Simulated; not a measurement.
# MgAlHF: results and run times by method

MgAlHF has 4 atoms, and is taken here as neutral and with spin multiplicity 2. A run at the CCSD(T)/def2-TZVPP level (119 basis functions) took 21 s, on 2 threads of an Intel Xeon Platinum 8488C (Sapphire Rapids). Every run below took under a minute.

Neighbour distances: Mg–Al 2.84 Å, Al–F 1.67 Å, Al–H 1.61 Å. Single points, run with an electronic-structure code. Settings: def2-TZVPP (119 functions); unrestricted. Each one ran with 2 threads of an Intel Xeon Platinum 8488C (Sapphire Rapids).
- PBE-D4: 1.7 s; energy −542.68483 hartree
- r²SCAN-D4: 3.7 s; energy −542.94136 hartree
- B3LYP-D4: 2.0 s; energy −543.08954 hartree
- PBE0-D4: 2.0 s; energy −542.72452 hartree
- ωB97M-V: 6.0 s; energy −542.97943 hartree
- CCSD(T) (7 frozen orbitals): 21 s; energy −542.19041 hartree, correlation energy −0.53831 hartree

No ratio to PBE-D4 is drawn for the higher levels, because of different settings or searches for a lower state.

The CCSD(T) run was launched with `dft run in.yaml --threads 2 --pin off --events-out ev --progress --plain --max-ram 4352MiB`.

Each time is the wall time of a single run on a host shared with other jobs, which makes it rough. The times of the program are those of a development build of December 2026. Unless noted, its times include a search for a lower state from other starts. Results belong to these settings; their convergence is not shown here.
